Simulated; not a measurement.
# How long does B3LYP take for Ge22PH32?

Ge22PH32 has 55 atoms, and is taken here with a charge of +1 and with spin multiplicity 1. A run at the B3LYP-D4/def2-SVP level (882 basis functions) finished in 13 s, on one NVIDIA H100 GPU and 11 threads of an AMD EPYC 7R13 (Zen 3), building on an earlier run. Every run below took under a minute.

Neighbour distances: Ge–Ge 2.44 to 2.49 Å, Ge–P 2.35 to 2.36 Å, Ge–H 1.55 to 1.62 Å. Single points, run with an electronic-structure code. Settings: def2-SVP (882 functions); no search from other starts; density fitting. Each run used one NVIDIA H100 GPU and 11 threads of an AMD EPYC 7R13 (Zen 3).

| Method | Energy (hartree) | HOMO–LUMO gap (eV) | Wall time | Notes |
| --- | --- | --- | --- | --- |
| PBE-D4 | −46042.05256 | 1.07 | 7.0 s | started from an earlier run |
| B3LYP-D4 | −46050.22556 | 2.14 | 13 s | started from an earlier run |
| PBE0-D4 | −46043.31299 | 2.44 | 11 s |  |

No ratio to PBE-D4 is drawn for B3LYP-D4 or PBE0-D4, because of different settings or a start from an earlier run.

The B3LYP-D4 run was launched with `dft run in.yaml --threads 11 --pin off --events-out ev --progress --plain --max-ram 174080MiB --backend cuda --devices 0, --max-vram 75GiB`.

Times are wall-clock times, each measured once on a shared host, where other jobs can slow it. The times of the program are those of a development build of December 2026. The results hold for the settings shown, and need not be converged.
